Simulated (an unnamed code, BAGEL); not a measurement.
# Timings for SiH3O3: HF and PBE0

SiH3O3 (SMILES O[Si](O)O) has 7 atoms, and is taken here as neutral and with spin multiplicity 4, which need not be its ground state. A run at the PBE0/def2-TZVPD level (190 basis functions) took 1.7 min in the unnamed code, on 1 thread of an Intel Xeon at 2.5 GHz (Skylake/Cascade Lake). Every run below took under five minutes.

Neighbour distances: Si–O 1.66 to 1.67 Å, O–H 0.97 Å. Single point, computed with the unnamed code. Settings: def2-TZVPD (190 functions); unrestricted. PBE0 took 1.7 min on 1 thread of an Intel Xeon at 2.5 GHz (Skylake/Cascade Lake). Result: energy −516.53798 hartree.

Another geometry was used too. Neighbour distances: Si–O 1.64 to 1.65 Å, O–H 0.96 Å. Single point, run with BAGEL 1.2.2. Settings: cc-pVDZ (75 functions); restricted open-shell; density fitting with qzvpp-jkfit. HF took 7.2 s on 1 thread of an Intel Xeon 6975P-C (Granite Rapids). Result: energy −514.99480 hartree, dipole 1.32 D.

The PBE0/def2-TZVPD run was launched with `dft run input.yaml --threads 1 --pin off --max-ram 2610MiB --events-out events.jsonl --progress --plain --runs-dir runs`.

Each time is the wall time of a single run on a shared host, where other jobs can slow it. The times of the unnamed code are those of a development build of December 2026. Unless noted, its times include a search for a lower state from other starts. Results belong to these settings; their convergence is not shown here.
